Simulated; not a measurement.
# AuCd: results and run times by method

The system is a crystal of composition AuCd. A run at the r²SCAN level (4 atoms, 10×10×10 k mesh) needed 18 s, on 1 thread of an Intel Xeon Platinum 8259CL (Cascade Lake). Every run below took under a minute.

Starting cell: 8 atoms, space group Fd-3m, edges of 6.027 Å, angles of 60°, 19.35 Å³ per atom. Relaxation of cell and atoms, computed with an electronic-structure code. Settings: plane waves to 420 eV with PAW; a 6×6×6 k mesh; no spin polarisation. PBE took 48 s on 1 thread of an Intel Xeon Platinum 8259CL (Cascade Lake). Result: relaxed volume 19.39 Å³/atom, no gap.

Another cell: 4 atoms, space group Fd-3m, edges of 4.786 Å, angles of 60°, 19.38 Å³ per atom. Single point with forces and stress, computed with an electronic-structure code. Settings: plane waves to 500 eV with PAW; a 10×10×10 k mesh; no spin polarisation. r²SCAN took 18 s on 1 thread of an Intel Xeon Platinum 8259CL (Cascade Lake). Result: no gap, pressure −3.2 GPa.

The r²SCAN run was launched with `dft run input.yaml --threads 1 --pin off --max-ram 2560MiB --backend cpu --events-out ev --progress --plain --runs-dir out`.

Each time is the wall time of a single run on a shared host, where other jobs can slow it. The times of the program are those of a development build of December 2026. The results hold for the settings shown, and need not be converged.
